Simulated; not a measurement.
# How long does PBE0 take for In11As10H28?

In11As10H28 has 49 atoms, and is taken here as neutral and with spin multiplicity 2. A run at the PBE0-D4/def2-TZVP level (1198 basis functions) needed 49 s, on one NVIDIA H100 GPU and 11 threads of an AMD EPYC 7R13 (Zen 3). Every run below took under a minute.

Neighbour distances: In–As 2.64 to 2.78 Å, In–H 1.74 to 1.75 Å, As–H 1.53 Å. Single points, run with an electronic-structure code. Settings: def2-TZVP (1198 functions); unrestricted; no search from other starts; density fitting; core potential. Each run used one NVIDIA H100 GPU and 11 threads of an AMD EPYC 7R13 (Zen 3).
- BLYP-D4 (started from an earlier run): 24 s; energy −24467.55696 hartree
- PBE-D4 (started from an earlier run): 22 s; energy −24464.20992 hartree
- PBE0-D4: 49 s; energy −24464.87981 hartree

No ratio to PBE-D4 is drawn for PBE0-D4, since the runs differ in settings.

The PBE0-D4 run was launched with `dft run in.yaml --threads 11 --pin off --events-out ev --progress --plain --max-ram 174080MiB --backend cuda --devices 0, --max-vram 75GiB`.

Times are wall-clock times, each measured once on a host shared with other jobs, which makes it rough. The program was a development build of December 2026, and later builds may differ in speed. The results hold for the settings shown, and need not be converged.
